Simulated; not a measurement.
# The cost of calculations on C2H7BGeO

C2H7BGeO (SMILES BO[C](=C)[GeH3]) has 12 atoms, and is taken here as neutral and with spin multiplicity 1. A run at the CCSD(T)/def2-TZVPP level (270 basis functions) finished in 1.7 min, on 4 threads of an AMD EPYC 9R45 (Zen 5).

Neighbour distances include: Ge–C 1.96 Å, C–O 1.38 Å, B–O 1.35 Å, C–C 1.33 Å. Single points, computed with an electronic-structure code. Each run used 4 threads of an AMD EPYC 9R45 (Zen 5).

| Method | Basis | Energy (hartree) | Correlation energy (hartree) | HOMO–LUMO gap (eV) | Dipole (D) | Wall time | Notes |
| --- | --- | --- | --- | --- | --- | --- | --- |
| PBE-D4 | def2-TZVPP (270 functions) | −2257.01011 | – | 4.56 | 0.90 | 1.4 s | also forces |
| r²SCAN-D4 | def2-TZVPP (270 functions) | −2257.44321 | – | 5.06 | 0.83 | 2.1 s | also forces |
| PBE0-D4 | def2-TZVPP (270 functions) | −2257.08187 | – | 6.63 | – | 1.6 s |  |
| ωB97M-V | def2-TZVPP (270 functions) | −2257.35665 | – | 10.75 | 0.87 | 5.5 s | also forces |
| ωB97X-V | def2-TZVPP (270 functions) | −2257.31239 | – | 11.07 | – | 4.1 s |  |
| B2PLYP | def2-TZVPP (270 functions) | −2257.03777 | – | – | – | 2.9 s | 13 frozen orbitals |
| MP2 | def2-QZVPP (527 functions) | −2256.06895 | −1.23084 | – | – | 13 s | 13 frozen orbitals |
| CCSD(T) | def2-TZVPP (270 functions) | −2255.78721 | −0.99959 | – | – | 1.7 min | 13 frozen orbitals |

With matching settings and hardware, r²SCAN-D4/def2-TZVPP took about 1.5 times as long as PBE-D4/def2-TZVPP, and ωB97M-V/def2-TZVPP about 3.9 times. No ratio to PBE-D4/def2-TZVPP is drawn for the other higher levels, since the runs differ in settings.

The CCSD(T)/def2-TZVPP run was launched with `dft run in.yaml --threads 4 --pin off --events-out ev --progress --plain --max-ram 10444MiB`.

Times are wall-clock times, each measured once on a shared host, where other jobs can slow it. The program was a development build of December 2026, and later builds may differ in speed. Unless noted, its times include a search for a lower state from other starts. The results hold for the settings shown, and need not be converged.
